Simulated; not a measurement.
# What HF and r²SCAN cost for C5H4ClNSi

C5H4ClNSi (SMILES N#CC1=C(Cl)[SiH2]C=C1) has 12 atoms, and is taken here as neutral and with spin multiplicity 1. A run at the r²SCAN-D4/def2-SVP level (140 basis functions) finished in 12 s, on 2 threads of an Intel Xeon at 2.5 GHz (Skylake/Cascade Lake). Every run below took under a minute.

Neighbour distances include: C–Cl 1.71 Å, Si–C 1.88 to 1.91 Å, C–N 1.15 Å, C–C 1.34 to 1.46 Å. Single points, computed with an electronic-structure code. Each one ran with 2 threads of an Intel Xeon at 2.5 GHz (Skylake/Cascade Lake).

| Method | Basis | Energy (hartree) | HOMO–LUMO gap (eV) | Wall time | Notes |
| --- | --- | --- | --- | --- | --- |
| r²SCAN-D4 | def2-SVP (140 functions) | −996.70648 | 2.98 | 12 s | no search from other starts |
| HF | STO-3G (52 functions) | −983.21435 | – | 3.3 s |  |

No ratio is drawn from the two times, since the runs differ in settings. A busy host probably lengthened the run of HF/STO-3G.

The r²SCAN-D4/def2-SVP run was launched with `dft run input.yaml --threads 2 --pin off --max-ram 5220MiB --events-out events.jsonl --progress --plain --runs-dir runs`.

Times are wall-clock times, each measured once on a host shared with other jobs, which makes it rough. The program was a development build of December 2026, and later builds may differ in speed. Unless noted, its times include a search for a lower state from other starts. The results hold for the settings shown, and need not be converged.
